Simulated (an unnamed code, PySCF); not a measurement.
# The cost of calculations on C3H9BN2O

C3H9BN2O (SMILES CNBNC(C)=O) has 16 atoms, and is taken here as neutral and with spin multiplicity 1. A run at the CCSD(T)/def2-SVP level (143 basis functions) finished in 34 s in the unnamed code, on 4 threads of an Arm Neoverse V1.

Neighbour distances include: C–O 1.23 Å, C–N 1.38 to 1.44 Å, C–C 1.52 Å, B–N 1.40 to 1.47 Å. Single points, computed with the unnamed code. Each one ran with 4 threads of an Arm Neoverse V1.

| Method | Basis | Energy (hartree) | Correlation energy (hartree) | Wall time | Notes |
| --- | --- | --- | --- | --- | --- |
| MP2 | def2-TZVPP (343 functions) | −328.77295 | −1.25485 | 8.7 s | 7 frozen orbitals |
| CCSD(T) | def2-SVP (143 functions) | −328.25773 | −1.11132 | 34 s | 7 frozen orbitals |

No cost ratio is given, since the runs differ in settings.

Another geometry was used too. Neighbour distances include: C–O 1.21 Å, C–N 1.37 to 1.44 Å, B–N 1.39 to 1.44 Å, C–C 1.52 Å. NMR calculation with field gradients, run with PySCF 2.14.0 (with in-house routines). Settings: pcSseg-1 (164 functions); density fitting; PBE0. Result: mean C shielding 110.0 ppm, mean H shielding 28.64 ppm, HOMO–LUMO gap 7.41 eV.

Another geometry was used too. Neighbour distances include: C–O 1.21 Å, C–N 1.37 to 1.45 Å, C–C 1.52 Å, B–N 1.39 to 1.44 Å. Single point, run with the unnamed code. Settings: def2-SVP (143 functions); no search from other starts. r²SCAN-D4 took 1.8 s on 4 threads of an Arm Neoverse V1. Result: energy −328.97210 hartree.

The CCSD(T)/def2-SVP run was launched with `dft run input.yaml --threads 4 --pin off --max-ram 7830MiB --events-out events.jsonl --progress --plain --runs-dir runs`.

Times are wall-clock times, each measured once on a shared host, where other jobs can slow it. The unnamed code was a development build of December 2026, and later builds may differ in speed. Unless noted, its times include a search for a lower state from other starts. Results belong to these settings; their convergence is not shown here.
